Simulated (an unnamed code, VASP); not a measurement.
# How long does HSE06 take for Si11NO24?

The system is a supercell of composition Si11NO24 with a charge of +1 per cell. A run at the HSE06 level (36 atoms, 1×1×1 shifted k mesh) finished in 17 s in the unnamed code, on 8 threads of an Intel Xeon 6975P-C (Granite Rapids), building on an earlier run.

Cell: 36 atoms, edges of 7.454, 7.454 and 10.042 Å, angles of 70.3°, 70.3° and 71.4°, 13.36 Å³ per atom. Single points with forces, run with the unnamed code. Settings: a 1×1×1 shifted k mesh; no spin polarisation. Each one ran with 8 threads of an Intel Xeon 6975P-C (Granite Rapids).

| Method | Basis | Gap (eV) | Largest force (eV/Å) | Wall time | Notes |
| --- | --- | --- | --- | --- | --- |
| PBE | PAW (an earlier set), 550 eV | 4.79 | 0.023 | 2.6 s |  |
| r²SCAN | PAW (an earlier set), 500 eV | 5.37 | 0.325 | 4.8 s |  |
| HSE06 | PAW (an earlier set), 420 eV | 6.94 | 0.898 | 17 s | started from an earlier run; also populations and analysis of states |

No ratio to PBE is drawn for r²SCAN or HSE06, since the runs differ in settings.

Another structure of this composition: 36 atoms, edges of 10.088, 10.088 and 7.309 Å, angles of 113.4°, 113.4° and 115.2°, 12.58 Å³ per atom. Single points with forces and stress, run with VASP 6.6.1. Settings: plane waves to 520 eV with PAW (N, O, Si); a 3×3×4 k mesh; no spin polarisation. Hardware for each run: one NVIDIA H100 GPU and 1 MPI rank on an AMD EPYC 7R13 (Zen 3).

| Method | Largest force (eV/Å) | Notes |
| --- | --- | --- |
| PBE | 0.180 |  |
| r²SCAN | 0.410 | also field gradients |

The HSE06 run was launched with `dft run input.yaml --threads 8 --pin off --max-ram 18841MiB --backend cpu --events-out ev --progress --plain --runs-dir out`.

Each time is the wall time of a single run on a shared host, where other jobs can slow it. Other jobs may have used the GPU too. The times of the unnamed code are those of a development build of December 2026. Gaps lie between the cell's highest filled and lowest empty level on the k mesh. The 1×1×1 mesh is coarse, and a denser one would cost more. Results belong to these settings; their convergence is not shown here.
